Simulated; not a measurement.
# How long does PBE0 take for CH3BF2Ga?

CH3BF2Ga (SMILES FB(F)[CH2][GaH+]) has 8 atoms, and is taken here with a charge of +1 and with spin multiplicity 3, which need not be its ground state. A run at the PBE0/def2-TZVPD level (235 basis functions) finished in 43 s, on 2 threads of an Arm Neoverse V2.

Neighbour distances include: Ga–C 1.93 Å, B–F 1.30 to 1.34 Å, B–C 1.59 Å, Ga–H 1.54 Å. Single point, run with an electronic-structure code. Settings: def2-TZVPD (235 functions); unrestricted. PBE0 took 43 s on 2 threads of an Arm Neoverse V2. Result: energy −2188.52470 hartree.

Another geometry was used too. Neighbour distances include: Ga–C 2.08 Å, B–F 1.28 to 1.37 Å, B–C 1.58 Å, Ga–H 1.58 Å. Single point, run with an electronic-structure code. Settings: def2-SVP (103 functions); unrestricted; no search from other starts. r²SCAN-D4 took 5.7 s on 2 threads of an Arm Neoverse V2. Result: energy −2188.37886 hartree.

The PBE0/def2-TZVPD run was launched with `dft run input.yaml --threads 2 --pin off --max-ram 4350MiB --events-out events.jsonl --progress --plain --runs-dir runs`.

Each time is the wall time of a single run on a host shared with other jobs, which makes it rough. The program was a development build of December 2026, and later builds may differ in speed. Unless noted, its times include a search for a lower state from other starts. Results belong to these settings; their convergence is not shown here.
